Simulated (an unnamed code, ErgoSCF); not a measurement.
# What OLYP and PBE0 cost for C2H2Cl

C2H2Cl (SMILES C=[C]Cl) has 5 atoms, and is taken here as neutral and with spin multiplicity 4, which need not be its ground state. A run at the PBE0/def2-TZVPD level (138 basis functions) took 1.9 s in the unnamed code, on 2 threads of an Intel Xeon Platinum 8375C (Ice Lake). Every run below took under a minute.

Neighbour distances: C–Cl 1.66 Å, C–C 1.31 Å, C–H 1.08 to 1.09 Å. Single point, computed with the unnamed code. Settings: def2-TZVPD (138 functions); unrestricted. PBE0 took 1.9 s on 2 threads of an Intel Xeon Platinum 8375C (Ice Lake). Result: energy −537.15396 hartree.

Another geometry was used too. Neighbour distances: C–Cl 1.65 Å, C–C 1.30 Å, C–H 1.08 to 1.09 Å. Single point, computed with ErgoSCF 3.8. Settings: Turbomole-SV (41 functions); unrestricted. OLYP took 16 s on 1 thread of an Intel Xeon at 2.5 GHz (Skylake/Cascade Lake). Result: energy −537.08505 hartree, dipole 0.88 D.

The PBE0/def2-TZVPD run was launched with `dft run input.yaml --threads 2 --pin off --max-ram 4350MiB --events-out events.jsonl --progress --plain --runs-dir runs`.

Times are wall-clock times, each measured once on a host shared with other jobs, which makes it rough. The times of the unnamed code are those of a development build of December 2026. Unless noted, its times include a search for a lower state from other starts. Results belong to these settings; their convergence is not shown here.
